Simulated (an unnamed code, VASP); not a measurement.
# VPO5 at 2 levels of theory: results, times and hardware

The system is a periodic cell of composition VPO5. A run at the r²SCAN level (28 atoms, 3×4×3 k mesh) took 1.8 min in the unnamed code, on 1 thread of an Arm Neoverse V2.

Cell: 28 atoms, space group Pnma, edges of 7.578, 6.163 and 7.072 Å, angles of 90°, 11.80 Å³ per atom. Single points with forces, stress, populations and field gradients, run with the unnamed code. Settings: a 3×4×3 k mesh; no spin polarisation. Each one ran with 1 thread of an Arm Neoverse V2.
- PBE (plane waves to 420 eV with PAW): 57 s; gap 1.74 eV, pressure 5.6 GPa, largest force 0.671 eV/Å
- r²SCAN (plane waves to 500 eV with PAW): 1.8 min; gap 1.99 eV, pressure −0.6 GPa, largest force 1.028 eV/Å

No cost ratio is given, since the runs differ in settings. The forces show that the atoms are well away from equilibrium.

The cell is the same as above. Single point with forces, stress and field gradients, computed with VASP 6.6.1. Settings: plane waves to 580 eV with PAW (O, P, V_sv); a 3×4×3 k mesh; no spin polarisation; r²SCAN on one NVIDIA H100 GPU and 4 MPI ranks on an AMD EPYC 7R13 (Zen 3). Result: gap 2.00 eV, pressure −0.7 GPa, largest force 0.316 eV/Å.

The r²SCAN (unnamed code) run was launched with `dft run input.yaml --threads 1 --pin off --max-ram 2560MiB --backend cpu --events-out ev --progress --plain --runs-dir out`.

Times are wall-clock times, each measured once on a host shared with other jobs, which makes it rough. The unnamed code was a development build of December 2026, and later builds may differ in speed. Gaps are read on the k mesh, which can miss the band edges. Results belong to these settings; their convergence is not shown here.
